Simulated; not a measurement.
# CH2FGe: results and run times by method

CH2FGe has 5 atoms, and is taken here with a charge of +1 and with spin multiplicity 3, which need not be its ground state. A run at the PBE0/def2-TZVPD level (149 basis functions) took 20 s, on 1 thread of an AMD EPYC (Zen 3). Every run below took under a minute.

Neighbour distances: Ge–F 2.07 Å, Ge–C 1.97 Å, C–F 1.47 Å, C–H 1.10 Å. Single point, run with an electronic-structure code. Settings: def2-TZVPD (149 functions); unrestricted. PBE0 took 20 s on 1 thread of an AMD EPYC (Zen 3). Result: energy −2215.37041 hartree.

Another geometry was used too. Neighbour distances: Ge–F 2.09 Å, Ge–C 2.00 Å, C–F 1.48 Å, C–H 1.10 Å. Single point, run with an electronic-structure code. Settings: def2-SVP (70 functions); unrestricted; no search from other starts. r²SCAN-D4 took 5.4 s on 1 thread of an AMD EPYC (Zen 3). Result: energy −2215.26996 hartree.

The PBE0/def2-TZVPD run was launched with `dft run input.yaml --threads 1 --pin off --max-ram 2610MiB --events-out events.jsonl --progress --plain --runs-dir runs`.

Each time is the wall time of a single run on a host shared with other jobs, which makes it rough. The times of the program are those of a development build of December 2026. Unless noted, its times include a search for a lower state from other starts. Results belong to these settings; their convergence is not shown here.
